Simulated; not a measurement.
What PBE and r²SCAN cost for ZrNi5

The system is a crystal of composition ZrNi5. A relaxation of cell and atoms at the r²SCAN level (6 atoms, 10×10×10 k mesh) finished in 15 min, on 1 thread of an Arm Neoverse V2.

Starting cell: 6 atoms, space group F-43m, edges of 4.739 Å, angles of 60°, 12.54 Å³ per atom. Relaxations of cell and atoms, run with an electronic-structure code. Further output: populations. Settings: a 10×10×10 k mesh; spin-polarised.

Method  Basis        Relaxed volume (Å³/atom)  Gap (eV)  Net moment (μB)  Wall time  Hardware
PBE     PAW, 420 eV  12.57                     none      0.63             2.8 min    1 thread, Intel Xeon 6975P-C (Granite Rapids)
PBEsol  PAW, 420 eV  12.03                     none      0.46             8.2 min    1 thread, Arm Neoverse V1
r²SCAN  PAW, 500 eV  12.24                     none      1.55             15 min     1 thread, Arm Neoverse V2

No ratio to PBE is drawn for r²SCAN, since the runs differ in hardware and settings.

The r²SCAN run was launched with:
    dft run input.yaml --threads 1 --pin off --max-ram 2560MiB --backend cpu --events-out ev --progress --plain --runs-dir out

Times are wall-clock times, each measured once on a shared host, where other jobs can slow it. The program was a development build of December 2026, and later builds may differ in speed. With spin, its times can include a search for a lower state. Some runs may not have reached the lowest state. Results belong to these settings; their convergence is not shown here.
